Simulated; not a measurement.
# Timings for Hf8N8H: LDA, r²SCAN and more

The system is a supercell of composition Hf8N8H. A run at the r²SCAN level (17 atoms, 4×4×4 k mesh) needed 13 s, on 8 threads of an AMD EPYC 9R45 (Zen 5). Every run below took under a minute.

Cell: 17 atoms, edges of 6.432 Å, angles of 60°, 11.07 Å³ per atom. Single points with forces, computed with an electronic-structure code. Settings: a 4×4×4 k mesh; no spin polarisation. Each one ran with 8 threads of an AMD EPYC 9R45 (Zen 5).
- LDA (plane waves to 420 eV with PAW (an earlier set)): 13 s; no gap, largest force 0.190 eV/Å
- PBEsol (plane waves to 420 eV with PAW (an earlier set)): 14 s; no gap, largest force 0.120 eV/Å
- r²SCAN (plane waves to 500 eV with PAW (an earlier set)): 13 s; no gap, largest force 0.170 eV/Å

No ratio to LDA is drawn for r²SCAN, since the runs differ in settings.

The r²SCAN run was launched with `dft run input.yaml --threads 8 --pin off --max-ram 18841MiB --backend cpu --events-out ev --progress --plain --runs-dir out`.

Each time is the wall time of a single run on a shared host, where other jobs can slow it. The times of the program are those of a development build of December 2026. The results hold for the settings shown, and need not be converged.
